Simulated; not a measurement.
# Mg31CrS32 at 2 levels of theory: results, times and hardware

The system is a supercell of composition Mg31CrS32. A run at the HSE06 level (64 atoms, 1×1×1 shifted k mesh) needed 17 s, on one NVIDIA GB200 GPU and 8 threads of an Arm Neoverse V2.

Cell: 64 atoms, edges of 11.303 Å, angles of 90°, 22.56 Å³ per atom. Single point with forces, populations and analysis of states, computed with an electronic-structure code. Settings: plane waves to 420 eV with PAW; a 1×1×1 shifted k mesh; no spin polarisation; symmetry off. HSE06 took 17 s on one NVIDIA GB200 GPU and 8 threads of an Arm Neoverse V2. Result: gap 2.69 eV, largest force 0.802 eV/Å.

The forces show that the atoms are well away from equilibrium.

Starting cell: 64 atoms, edges of 11.303 Å, angles of 90°, 22.56 Å³ per atom. Its atoms' positions may differ from those above. Relaxation of the atoms, computed with an electronic-structure code. Further output: populations. Settings: plane waves to 420 eV with PAW; a 1×1×1 shifted k mesh; spin-polarised; symmetry off. PBEsol took 6.1 s on one NVIDIA GB200 GPU and 8 threads of an Arm Neoverse V2. Result: gap 0.01 eV, net moment 4.00 μB.

The HSE06 run was launched with `dft run in.yaml --threads 8 --pin off --max-ram 118750MiB --runs-dir r --events-out ev --progress --plain --backend cuda --devices 0, --max-vram 170GiB`.

Times are wall-clock times, each measured once on a host shared with other jobs, which makes it rough. Other jobs may have used the GPU too. The times of the program are those of a development build of December 2026. With spin, its times can include a search for a lower state. Gaps lie between the cell's highest filled and lowest empty level on the k mesh. Results belong to these settings; their convergence is not shown here.
